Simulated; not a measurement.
What BLYP and CCSD(T) cost for C4H13AlSi

C4H13AlSi (SMILES C[Si](C)(C)[CH2][AlH2]) has 19 atoms, and is taken here as neutral and with spin multiplicity 1. A run at the CCSD(T)/def2-SVP level (157 basis functions) needed 27 s, on 4 threads of an Arm Neoverse V2.

Neighbour distances: Si–C 1.87 to 1.88 Å, Al–C 1.95 Å, Al–H 1.59 Å, C–H 1.09 to 1.10 Å. Single points, computed with an electronic-structure code. Each one ran with 4 threads of an Arm Neoverse V2.

Method      Basis                       Energy (hartree)  Correlation energy (hartree)  HOMO–LUMO gap (eV)  Dipole (D)  Wall time  Notes
BLYP-D4     def2-TZVPP (390 functions)  −692.20343        –                             4.29                –           5.5 s
revPBE-D4   def2-TZVPP (390 functions)  −692.15830        –                             4.38                –           5.5 s
B97M-V      def2-TZVPP (390 functions)  −692.16753        –                             4.74                –           22 s
r²SCAN-D4   def2-TZVPP (390 functions)  −692.13137        –                             4.89                0.88        12 s       also forces
HSE06-D4    def2-TZVPP (390 functions)  −691.83184        –                             5.53                –           9.5 s
PBE0-D4     def2-TZVPP (390 functions)  −691.85642        –                             6.30                –           9.0 s
r²SCANh-D4  def2-TZVPP (390 functions)  −692.12420        –                             5.60                –           14 s
B2PLYP      def2-TZVPP (390 functions)  −691.88297        –                             –                   –           16 s       14 frozen orbitals
MP2         def2-TZVPP (390 functions)  −690.92702        −0.92417                      –                   –           10 s       14 frozen orbitals
RPA@PBE     def2-TZVPP (390 functions)  −691.56775        −1.62980                      –                   –           16 s       14 frozen orbitals
CCSD(T)     def2-SVP (157 functions)    −690.50002        −0.86006                      –                   –           27 s       14 frozen orbitals

With matching settings and hardware, B2PLYP/def2-TZVPP took about 2.9 times as long as BLYP-D4/def2-TZVPP, MP2/def2-TZVPP about 1.8 times and RPA@PBE/def2-TZVPP about 2.8 times. No ratio to BLYP-D4/def2-TZVPP is drawn for r²SCAN-D4/def2-TZVPP or CCSD(T)/def2-SVP, since the runs differ in settings.

The CCSD(T)/def2-SVP run was launched with:
    dft run in.yaml --threads 4 --pin off --events-out ev --progress --plain --max-ram 11315MiB

Times are wall-clock times, each measured once on a host shared with other jobs, which makes it rough. The times of the program are those of a development build of December 2026. Unless noted, its times include a search for a lower state from other starts. The results hold for the settings shown, and need not be converged.
